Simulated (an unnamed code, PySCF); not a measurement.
# What PBE and CCSD(T) cost for TaSiH3OCl4

TaSiH3OCl4 has 10 atoms, and is taken here as neutral and with spin multiplicity 1.

Neighbour distances: Ta–Cl 2.30 to 2.34 Å, Ta–O 1.88 Å, Si–O 1.68 Å, Si–H 1.49 Å. Single points, computed with the unnamed code. Settings: def2-TZVPP; core potential.

| Method | Energy (hartree) | Dipole (D) | Wall time | Hardware | Notes |
| --- | --- | --- | --- | --- | --- |
| LDA | −2257.04875 | 3.14 | 1.7 s | 8 threads, Intel Xeon Platinum 8488C (Sapphire Rapids) | also forces |
| PBE-D4 | −2263.86322 | 3.06 | 2.4 s | 8 threads, Intel Xeon Platinum 8488C (Sapphire Rapids) | also forces |
| B97M-V | −2264.24108 | 2.90 | 7.7 s | 8 threads, Intel Xeon Platinum 8488C (Sapphire Rapids) | also forces |
| r²SCAN-D4 | −2264.66118 | 3.10 | 4.2 s | 8 threads, Intel Xeon Platinum 8488C (Sapphire Rapids) | also forces |
| B3LYP-D4 | −2264.91895 | 3.08 | 5.6 s | 8 threads, Intel Xeon Platinum 8488C (Sapphire Rapids) | also forces |
| PBE0-D4 | −2263.98632 | 3.11 | 6.2 s | 8 threads, Intel Xeon Platinum 8488C (Sapphire Rapids) | also forces |
| ωB97M-V | −2264.57542 | 3.07 | 11 s | 8 threads, Intel Xeon Platinum 8488C (Sapphire Rapids) | also forces |
| B2PLYP | −2264.00580 | – | 5.9 s | 8 threads, Intel Xeon Platinum 8488C (Sapphire Rapids) |  |
| MP2 | −2261.91697 | – | 4.3 s | 8 threads, Intel Xeon Platinum 8488C (Sapphire Rapids) |  |
| CCSD(T) | −2262.00450 | – | 13 s | 1 × NVIDIA H100 + 2 threads, AMD EPYC 7R13 (Zen 3) |  |
| CCSD(T) | −2262.04190 | – | 7.1 min | 8 threads, Intel Xeon Platinum 8488C (Sapphire Rapids) |  |

With matching settings and hardware, r²SCAN-D4 took about 1.8 times as long as PBE-D4, and ωB97M-V about 4.5 times. No ratio to PBE-D4 is drawn for some of the others, since the runs differ in hardware or settings.

Another geometry was used too. Neighbour distances: Ta–Cl 2.29 to 2.34 Å, Ta–O 1.88 Å, Si–O 1.65 Å, Si–H 1.48 Å. Single points, computed with PySCF 2.14.0. Settings: density fitting; core potential. Hardware for each run: 8 threads of an Arm Neoverse V2.

| Method | Basis | Energy (hartree) | Correlation energy (hartree) | HOMO–LUMO gap (eV) | Dipole (D) | Notes |
| --- | --- | --- | --- | --- | --- | --- |
| PBE-D4 | def2-TZVPP (339 functions) | −2263.86284 | – | 3.96 | 2.82 |  |
| r²SCAN-D4 | def2-TZVPP (339 functions) | −2264.66189 | – | 4.37 | 2.86 |  |
| PBE0-D4 | def2-TZVPP (339 functions) | −2263.98706 | – | 6.02 | 2.86 |  |
| B2PLYP | def2-TZVPP (339 functions) | −2263.99585 | – | – | – | 27 frozen orbitals |
| MP2 | def2-TZVPP (339 functions) | −2261.88454 | −1.49812 | – | – | 27 frozen orbitals |
| CCSD(T) | def2-SVP (151 functions) | −2260.70734 | −1.17965 | – | – | 27 frozen orbitals |

The CCSD(T)/def2-SVP run was launched with `python input.py`.

Each time is the wall time of a single run on a host shared with other jobs, which makes it rough. Other jobs may have used the GPU too. The times of the unnamed code are those of a development build of December 2026. Unless noted, its times include a search for a lower state from other starts. The results hold for the settings shown, and need not be converged.
